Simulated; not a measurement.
CHFGaO at 3 levels of theory: results, times and hardware

CHFGaO (SMILES F[CH][O][Ga]) has 5 atoms, and is taken here as neutral and with spin multiplicity 2. A run at the CCSD(T)/def2-SVP level (79 basis functions) took 50 s, on 1 thread of an Intel Xeon at 2.5 GHz (Skylake/Cascade Lake).

Neighbour distances: Ga–O 1.87 Å, C–F 1.35 Å, C–O 1.30 Å, C–H 1.10 Å. Single points, computed with an electronic-structure code. Settings: unrestricted. Hardware for each run: 1 thread of an Intel Xeon at 2.5 GHz (Skylake/Cascade Lake).

Method   Basis                       Energy (hartree)  Correlation energy (hartree)  Wall time  Notes
MP2      def2-TZVPP (155 functions)  −2136.89815       −0.81487                      31 s       12 frozen orbitals
CCSD(T)  def2-SVP (79 functions)     −2136.26617       −0.69467                      50 s       12 frozen orbitals

No cost ratio is given, since the runs differ in settings.

Another geometry was used too. Neighbour distances: Ga–O 1.97 Å, C–F 1.46 Å, C–O 1.29 Å, C–H 1.09 Å. Single point, computed with an electronic-structure code. Settings: def2-SVP (79 functions); unrestricted; no search from other starts. r²SCAN-D4 took 6.9 s on 1 thread of an Intel Xeon at 2.5 GHz (Skylake/Cascade Lake). Result: energy −2138.08051 hartree.

The CCSD(T)/def2-SVP run was launched with:
    dft run input.yaml --threads 1 --pin off --max-ram 2610MiB --events-out events.jsonl --progress --plain --runs-dir runs

Each time is the wall time of a single run on a shared host, where other jobs can slow it. The program was a development build of December 2026, and later builds may differ in speed. Unless noted, its times include a search for a lower state from other starts. The results hold for the settings shown, and need not be converged.
